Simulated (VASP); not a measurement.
# What PBE and r²SCAN cost for Ti2NCl2

The system is a slab of composition Ti2NCl2. A run at the r²SCAN level (5 atoms, 15×15×1 k mesh) needed 23 min in VASP, with 1 MPI rank on an Intel Xeon.

Cell: 5 atoms, edges of 3.076, 3.076 and 35.771 Å, angles of 90°, 90° and 120°. Single points with forces, stress and fields on a grid, computed with VASP 6.6.1. Settings: a 15×15×1 k mesh; no spin polarisation. Hardware for each run: 1 MPI rank on an Intel Xeon.
- PBE-D3(BJ) (plane waves to 520 eV with PAW (Cl, N, Ti_sv)): 6.4 min; no gap, largest force 0.017 eV/Å
- r²SCAN (plane waves to 580 eV with PAW (Cl, N, Ti_sv)): 23 min; no gap, largest force 0.164 eV/Å

No cost ratio is given, since the runs differ in settings. The time of r²SCAN includes a first step with PBE, which took 6.7 min.

Each step of the r²SCAN run was launched with `mpirun -np 1 vasp_std > vasp.out`.

Each time is the wall time of a single run on a shared host, where other jobs can slow it. The results hold for the settings shown, and need not be converged.
